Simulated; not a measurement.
# C4H5NO at 2 levels of theory: results, times and hardware

C4H5NO (SMILES Cc1ccno1) has 11 atoms, and is taken here as neutral and with spin multiplicity 3, which need not be its ground state. A run at the r²SCAN-D4/def2-SVP level (109 basis functions) needed 2.5 s, on 2 threads of an Intel Xeon Platinum 8375C (Ice Lake). Every run below took under five minutes.

Neighbour distances include: N–O 1.38 Å, C–O 1.34 Å, C–N 1.30 Å, C–C 1.36 to 1.48 Å. Single point with forces, computed with an electronic-structure code. Settings: aug-cc-pVTZ (391 functions); unrestricted. PBEsol took 75 s on 4 threads of an Intel Xeon Platinum 8488C (Sapphire Rapids). Result: energy −283.85419 hartree, dipole 3.33 D.

Another geometry was used too. Neighbour distances include: N–O 1.35 Å, C–O 1.34 Å, C–N 1.30 Å, C–C 1.37 to 1.48 Å. Single point, computed with an electronic-structure code. Settings: def2-SVP (109 functions); unrestricted; no search from other starts. r²SCAN-D4 took 2.5 s on 2 threads of an Intel Xeon Platinum 8375C (Ice Lake). Result: energy −284.83010 hartree.

The r²SCAN-D4/def2-SVP run was launched with `dft run input.yaml --threads 2 --pin off --max-ram 4350MiB --events-out events.jsonl --progress --plain --runs-dir runs`.

Each time is the wall time of a single run on a shared host, where other jobs can slow it. The program was a development build of December 2026, and later builds may differ in speed. Unless noted, its times include a search for a lower state from other starts. Results belong to these settings; their convergence is not shown here.
